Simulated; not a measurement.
Timings for C6H6ClNO: r²SCAN, CCSD(T) and more

C6H6ClNO (SMILES COc1cccc(Cl)n1) has 15 atoms, and is taken here as neutral and with spin multiplicity 1. A run at the CCSD(T)/def2-SVP level (160 basis functions) took 2.6 min, on 2 threads of an Arm Neoverse V1. Every run below took under five minutes.

Neighbour distances include: C–Cl 1.75 Å, C–O 1.35 to 1.43 Å, C–N 1.33 to 1.34 Å, C–C 1.40 to 1.42 Å. Single points, computed with an electronic-structure code. Each one ran with 2 threads of an Arm Neoverse V1.

Method   Basis                       Energy (hartree)  Correlation energy (hartree)  Wall time  Notes
MP2      def2-TZVPP (374 functions)  −821.22223        −1.57192                      36 s       13 frozen orbitals
CCSD(T)  def2-SVP (160 functions)    −820.45015        −1.36437                      2.6 min    13 frozen orbitals

No ratio is drawn from the two times, since the runs differ in settings.

Another geometry was used too. Neighbour distances include: C–Cl 1.72 Å, C–O 1.34 to 1.42 Å, C–N 1.32 Å, C–C 1.38 to 1.40 Å. Single point, run with an electronic-structure code. Settings: def2-SVP (160 functions); no search from other starts. r²SCAN-D4 took 6.6 s on 2 threads of an Arm Neoverse V1. Result: energy −821.78522 hartree, HOMO–LUMO gap 4.39 eV.

The CCSD(T)/def2-SVP run was launched with:
    dft run input.yaml --threads 2 --pin off --max-ram 5220MiB --events-out events.jsonl --progress --plain --runs-dir runs

Each time is the wall time of a single run on a host shared with other jobs, which makes it rough. The times of the program are those of a development build of December 2026. Unless noted, its times include a search for a lower state from other starts. Results belong to these settings; their convergence is not shown here.
